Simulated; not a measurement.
# What LDA and CCSD(T) cost for GeH3O2Cl

GeH3O2Cl (SMILES [OH][GeH]([OH])[Cl]) has 7 atoms, and is taken here as neutral and with spin multiplicity 1. A run at the CCSD(T)/def2-QZVPP level (363 basis functions) took 8.0 s, on one NVIDIA H100 GPU and 2 threads of an AMD EPYC 7R13 (Zen 3). Every run below took under ten seconds.

Neighbour distances: Ge–Cl 2.15 Å, Ge–O 1.75 to 1.76 Å, Ge–H 1.52 Å, O–H 0.96 Å. Single points, run with an electronic-structure code.

| Method | Basis | Energy (hartree) | Correlation energy (hartree) | HOMO–LUMO gap (eV) | Dipole (D) | Wall time | Hardware | Notes |
| --- | --- | --- | --- | --- | --- | --- | --- | --- |
| LDA | def2-TZVPP (194 functions) | −2683.91198 | – | 6.35 | – | 1.6 s | 2 threads, AMD EPYC 7R13 (Zen 3) |  |
| BLYP-D4 | def2-TZVPP (194 functions) | −2689.67904 | – | 6.31 | – | 2.5 s | 2 threads, AMD EPYC 7R13 (Zen 3) |  |
| B97M-V | def2-TZVPP (194 functions) | −2689.08904 | – | 7.24 | – | 7.0 s | 2 threads, AMD EPYC 7R13 (Zen 3) |  |
| r²SCAN-D4 | def2-TZVPP (194 functions) | −2689.53350 | – | 7.22 | 1.00 | 4.8 s | 2 threads, AMD EPYC 7R13 (Zen 3) | also forces |
| HSE06-D4 | def2-TZVPP (194 functions) | −2689.05922 | – | 8.31 | – | 4.5 s | 2 threads, AMD EPYC 7R13 (Zen 3) |  |
| PBE0-D4 | def2-TZVPP (194 functions) | −2689.07308 | – | 9.09 | – | 3.5 s | 2 threads, AMD EPYC 7R13 (Zen 3) |  |
| r²SCAN0-D4 | def2-TZVPP (194 functions) | −2689.48743 | – | 9.62 | – | 5.5 s | 2 threads, AMD EPYC 7R13 (Zen 3) |  |
| PBE-QIDH | def2-TZVPP (194 functions) | −2688.64406 | – | – | – | 6.5 s | 2 threads, AMD EPYC 7R13 (Zen 3) | 16 frozen orbitals |
| RPA@PBE | def2-TZVPP (194 functions) | −2687.88827 | −1.42449 | – | – | 4.0 s | 2 threads, AMD EPYC 7R13 (Zen 3) | 16 frozen orbitals |
| CCSD(T) | def2-TZVPP (194 functions) | −2687.50875 | −0.97735 | – | – | 2.6 s | 1 × NVIDIA H100 + 2 threads, AMD EPYC 7R13 (Zen 3) | 16 frozen orbitals |
| CCSD(T) | def2-QZVPP (363 functions) | −2687.87826 | −1.28439 | – | – | 8.0 s | 1 × NVIDIA H100 + 2 threads, AMD EPYC 7R13 (Zen 3) | 16 frozen orbitals |

No ratio to LDA/def2-TZVPP is drawn for the higher levels, because of different hardware or settings or possibly different loads on the hosts.

The CCSD(T)/def2-QZVPP run was launched with `dft run in.yaml --threads 2 --pin off --events-out ev --progress --plain --max-ram 22528MiB --backend cuda --devices 0, --max-vram 18GiB`.

Times are wall-clock times, each measured once on a host shared with other jobs, which makes it rough. Other jobs may have used the GPU too. The times of the program are those of a development build of December 2026. Unless noted, its times include a search for a lower state from other starts. Results belong to these settings; their convergence is not shown here.
